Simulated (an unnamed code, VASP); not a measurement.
# The cost of calculations on Cs2CaH4

The system is a crystal of composition Cs2CaH4. A relaxation of cell and atoms at the r²SCAN+rVV10 level (7 atoms, 4×4×6 k mesh) finished in 41 min in VASP, with 1 MPI rank on an Intel Xeon.

Starting cell: 7 atoms, space group P4/mmm, edges of 7.242, 7.242 and 3.964 Å, angles of 90°, 29.70 Å³ per atom. Relaxation of cell and atoms, computed with VASP 6.6.1. Settings: plane waves to 550 eV with PAW (Ca_sv, Cs_sv, H); a 4×4×6 k mesh; no spin polarisation. r²SCAN+rVV10 took 41 min with 1 MPI rank on an Intel Xeon. Result: relaxed volume 30.61 Å³/atom, gap 2.08 eV.

The time of r²SCAN+rVV10 includes a first relaxation with PBE, which took 7.4 min.

Starting cell: 7 atoms, space group P4/mmm, edges of 6.566, 6.566 and 3.811 Å, angles of 90°, 23.47 Å³ per atom. Relaxation of cell and atoms, computed with the unnamed code. Settings: plane waves to 420 eV with PAW; a 4×4×6 k mesh; no spin polarisation; PBEsol. Result: relaxed volume 29.70 Å³/atom, gap 1.68 eV.

Each step of the r²SCAN+rVV10 run was launched with `mpirun -np 1 vasp_std > vasp.out`.

Times are wall-clock times, each measured once on a host shared with other jobs, which makes it rough. The unnamed code was a development build of December 2026. Gaps are read on the k mesh, which can miss the band edges. The results hold for the settings shown, and need not be converged.
